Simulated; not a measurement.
# What PBE and RPA@PBE cost for AuSi3

AuSi3 has 4 atoms, and is taken here with a charge of +1 and with spin multiplicity 3, which need not be its ground state. A run at the RPA@PBE/def2-TZVP level (151 basis functions) needed 4.5 s, on 4 threads of an Arm Neoverse V2, building on an earlier run.

Neighbour distances: Au–Si 2.37 Å, Si–Si 2.40 Å. Single points, run with an electronic-structure code. Settings: def2-TZVP (151 functions); unrestricted; no search from other starts; core potential; started from an earlier run. Each run used 4 threads of an Arm Neoverse V2.

| Method | Energy (hartree) | Correlation energy (hartree) | Wall time | Notes |
| --- | --- | --- | --- | --- |
| PBE-D4 | −1003.53512 | – | 2.7 s |  |
| r²SCAN-D4 | −1003.88818 | – | 7.5 s |  |
| HF | −1001.27234 | – | 5.5 s |  |
| B3LYP-D4 | −1004.01701 | – | 4.3 s |  |
| PBE0-D4 | −1003.54276 | – | 4.1 s |  |
| ωB97X-V | −1003.68949 | – | 27 s |  |
| B2PLYP | −1003.35094 | – | 7.5 s | 15 frozen orbitals |
| RPA@PBE | −1002.27523 | −1.07099 | 4.5 s | 15 frozen orbitals |

No ratio to PBE-D4 is drawn for the higher levels, because of a start from an earlier run. ⟨S²⟩ of the unrestricted determinant reaches 2.24, against 2.00 for a pure spin state.

The RPA@PBE run was launched with `dft run in.yaml --threads 4 --pin off --events-out ev --progress --plain --max-ram 3916MiB`.

Times are wall-clock times, each measured once on a shared host, where other jobs can slow it. The times of the program are those of a development build of December 2026. The results hold for the settings shown, and need not be converged.
